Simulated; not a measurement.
# How long does CCSD(T) take for CH4ClFSSi?

CH4ClFSSi (SMILES FCS[SiH2]Cl) has 9 atoms, and is taken here as neutral and with spin multiplicity 1. A run at the CCSD(T)/def2-TZVPP level (244 basis functions) needed 2.3 min, on 4 threads of an Arm Neoverse V1. Every run below took under five minutes.

Neighbour distances include: Si–Cl 2.06 Å, Si–S 2.12 Å, C–S 1.81 Å, C–F 1.37 Å. Single points, computed with an electronic-structure code. Hardware for each run: 4 threads of an Arm Neoverse V1.

| Method | Basis | Energy (hartree) | Correlation energy (hartree) | HOMO–LUMO gap (eV) | Dipole (D) | Wall time | Notes |
| --- | --- | --- | --- | --- | --- | --- | --- |
| PBE-D4 | def2-TZVPP (244 functions) | −1287.75393 | – | 5.32 | 0.60 | 2.6 s | also forces |
| r²SCAN-D4 | def2-TZVPP (244 functions) | −1288.25789 | – | 5.91 | 0.60 | 5.5 s | also forces |
| PBE0-D4 | def2-TZVPP (244 functions) | −1287.85641 | – | 7.47 | – | 3.5 s |  |
| ωB97M-V | def2-TZVPP (244 functions) | −1288.29285 | – | 11.55 | 0.63 | 12 s | also forces |
| ωB97X-V | def2-TZVPP (244 functions) | −1288.18576 | – | 11.97 | – | 8.0 s |  |
| B2PLYP | def2-TZVPP (244 functions) | −1287.93514 | – | – | – | 5.5 s | 17 frozen orbitals |
| MP2 | def2-QZVPP (444 functions) | −1286.78725 | −0.98497 | – | – | 20 s | 17 frozen orbitals |
| CCSD(T) | def2-TZVPP (244 functions) | −1286.75837 | −0.99533 | – | – | 2.3 min | 17 frozen orbitals |

At the same numerical settings on the same kind of machine, r²SCAN-D4/def2-TZVPP took about 2.1 times as long as PBE-D4/def2-TZVPP, and ωB97M-V/def2-TZVPP about 4.4 times. No ratio to PBE-D4/def2-TZVPP is drawn for the other higher levels, since the runs differ in settings.

The CCSD(T)/def2-TZVPP run was launched with `dft run in.yaml --threads 4 --pin off --events-out ev --progress --plain --max-ram 10444MiB`.

Times are wall-clock times, each measured once on a shared host, where other jobs can slow it. The times of the program are those of a development build of December 2026. Unless noted, its times include a search for a lower state from other starts. The results hold for the settings shown, and need not be converged.
